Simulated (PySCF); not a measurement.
The cost of calculations on C8H8O

C8H8O (SMILES C#CC=C(C)C(=C)C=O) has 17 atoms, and is taken here as neutral and with spin multiplicity 1. An NMR calculation at the PBE0/pcSseg-1 level (193 basis functions) took 29 s in PySCF, on 1 thread of an Arm Neoverse V2. Every run below took under a minute.

Neighbour distances: C–O 1.20 Å, C–C 1.20 to 1.50 Å, C–H 1.05 to 1.11 Å. NMR calculations, run with PySCF 2.14.0 (with in-house routines). Settings: density fitting. Each run used 1 thread of an Arm Neoverse V2.

Method  Basis                     Mean C shielding (ppm)  Mean H shielding (ppm)  HOMO–LUMO gap (eV)  Wall time  Notes
BLYP    cc-pVDZ (166 functions)   81.2                    27.13                   2.76                38 s       also fields on a grid
PBE0    pcSseg-1 (193 functions)  67.1                    26.86                   4.62                29 s       also field gradients and a triplet excitation

No ratio is drawn from the two times, since the runs differ in settings.

Each time is the wall time of a single run on a shared host, where other jobs can slow it. Results belong to these settings; their convergence is not shown here.
